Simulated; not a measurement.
# How long does PBE0 take for C17H13Cl3N2Si?

C17H13Cl3N2Si (SMILES Cl[Si](Cl)(Cl)Cc1ccc(-c2cnc(-c3ccccc3)nc2)cc1) has 36 atoms, and is taken here as neutral and with spin multiplicity 3, which need not be its ground state. A run at the PBE0-D4/def2-TZVP level (815 basis functions) took 11 s, on one NVIDIA H100 GPU and 2 threads of an AMD EPYC 7R13 (Zen 3).

Neighbour distances include: Si–Cl 2.07 Å, Si–C 1.88 Å, C–N 1.33 to 1.35 Å, C–C 1.40 to 1.51 Å. Single points, computed with an electronic-structure code. Settings: def2-TZVP (815 functions); unrestricted; no search from other starts; density fitting. Each one ran with one NVIDIA H100 GPU and 2 threads of an AMD EPYC 7R13 (Zen 3).
- PBE-D4 (started from an earlier run): 6.5 s; energy −2434.02671 hartree
- PBE0-D4: 11 s; energy −2434.20036 hartree

No ratio is drawn from the two times, since the runs differ in settings.

The PBE0-D4 run was launched with `dft run in.yaml --threads 2 --pin off --events-out ev --progress --plain --max-ram 22528MiB --backend cuda --devices 0, --max-vram 18GiB`.

Each time is the wall time of a single run on a shared host, where other jobs can slow it. Other jobs may have used the GPU too. The program was a development build of December 2026, and later builds may differ in speed. The results hold for the settings shown, and need not be converged.
